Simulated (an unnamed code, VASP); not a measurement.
# What PBE and r²SCAN cost for LiOs

The system is a crystal of composition LiOs. A relaxation of cell and atoms at the r²SCAN level (2 atoms, 6×6×6 k mesh) needed 97 s in VASP, with 1 MPI rank on an Intel Xeon Platinum 8488C (Sapphire Rapids).

Starting cell: 2 atoms, space group Fm-3m, edges of 3.318 Å, angles of 60°, 12.91 Å³ per atom. Relaxation of cell and atoms, run with VASP 6.6.1. Settings: plane waves to 600 eV with PAW (Li_sv, Os); a 6×6×6 k mesh; no spin polarisation. r²SCAN took 97 s with 1 MPI rank on an Intel Xeon Platinum 8488C (Sapphire Rapids). Result: relaxed volume 12.00 Å³/atom, no gap.

The time of r²SCAN includes a first step with PBE, which took 4.1 s.

Another cell: 2 atoms, space group Fm-3m, edges of 3.342 Å, angles of 60°, 13.19 Å³ per atom. Single point with forces and stress, computed with the unnamed code. Settings: plane waves to 420 eV with PAW; a 7×7×7 k mesh; no spin polarisation; PBE. Result: no gap, pressure −9.1 GPa.

Each step of the r²SCAN run was launched with `mpirun -np 1 vasp_std > vasp.out`.

Each time is the wall time of a single run on a shared host, where other jobs can slow it. The results hold for the settings shown, and need not be converged.
